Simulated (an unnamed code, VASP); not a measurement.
# The cost of calculations on KSi

The system is a crystal of composition KSi. A relaxation of cell and atoms at the r²SCAN level (2 atoms, 12×12×12 k mesh) finished in 5.1 min in VASP, with 1 MPI rank on an Intel Xeon Platinum 8488C (Sapphire Rapids).

Starting cell: 2 atoms, space group Pm-3m, edges of 3.891 Å, angles of 90°, 29.45 Å³ per atom. Relaxation of cell and atoms, computed with VASP 6.6.1. Settings: plane waves to 550 eV with PAW (K_sv, Si); a 12×12×12 k mesh; no spin polarisation. r²SCAN took 5.1 min with 1 MPI rank on an Intel Xeon Platinum 8488C (Sapphire Rapids). Result: relaxed volume 29.14 Å³/atom, no gap.

The time of r²SCAN includes a first relaxation with PBE, which took 67 s.

Starting cell: 2 atoms, space group Pm-3m, edges of 3.999 Å, angles of 90°, 31.98 Å³ per atom. Relaxation of cell and atoms, run with the unnamed code. Settings: plane waves to 420 eV with PAW; a 4×4×4 k mesh; no spin polarisation. PBE result: relaxed volume 30.41 Å³/atom, no gap.

Each step of the r²SCAN run was launched with `mpirun -np 1 vasp_std > vasp.out`.

Each time is the wall time of a single run on a shared host, where other jobs can slow it. Results belong to these settings; their convergence is not shown here.
